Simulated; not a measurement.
# Ge8OCl31 at 2 levels of theory: results, times and hardware

The system is a supercell of composition Ge8OCl31 with a charge of −1 per cell. A run at the r²SCAN level (40 atoms, 2×2×2 k mesh) finished in 2.3 min, on 4 threads of an Arm Neoverse V1. Every run below took under ten minutes.

Starting cell: 40 atoms, edges of 9.690, 12.902 and 9.774 Å, angles of 90°, 103.1° and 90°, 29.76 Å³ per atom. Relaxation of the atoms, computed with an electronic-structure code. Further output: populations and field gradients. Settings: plane waves to 420 eV with PAW; a 2×2×2 k mesh; no spin polarisation. PBE took 8.7 min on 4 threads of an Arm Neoverse V1. Result: gap 1.62 eV.

Cell: 40 atoms, edges of 9.690, 12.902 and 9.774 Å, angles of 90°, 103.1° and 90°, 29.76 Å³ per atom. Its atoms' positions may differ from those above. Single point with forces, stress, populations and field gradients, run with an electronic-structure code. Settings: plane waves to 500 eV with PAW; a 2×2×2 k mesh; no spin polarisation. r²SCAN took 2.3 min on 4 threads of an Arm Neoverse V1. Result: gap 2.07 eV, largest force 0.731 eV/Å.

The forces show that the atoms are well away from equilibrium.

The r²SCAN run was launched with `dft run input.yaml --threads 4 --pin off --max-ram 8192MiB --backend cpu --events-out ev --progress --plain --runs-dir out`.

Each time is the wall time of a single run on a host shared with other jobs, which makes it rough. The times of the program are those of a development build of December 2026. Gaps lie between the cell's highest filled and lowest empty level on the k mesh. The results hold for the settings shown, and need not be converged.
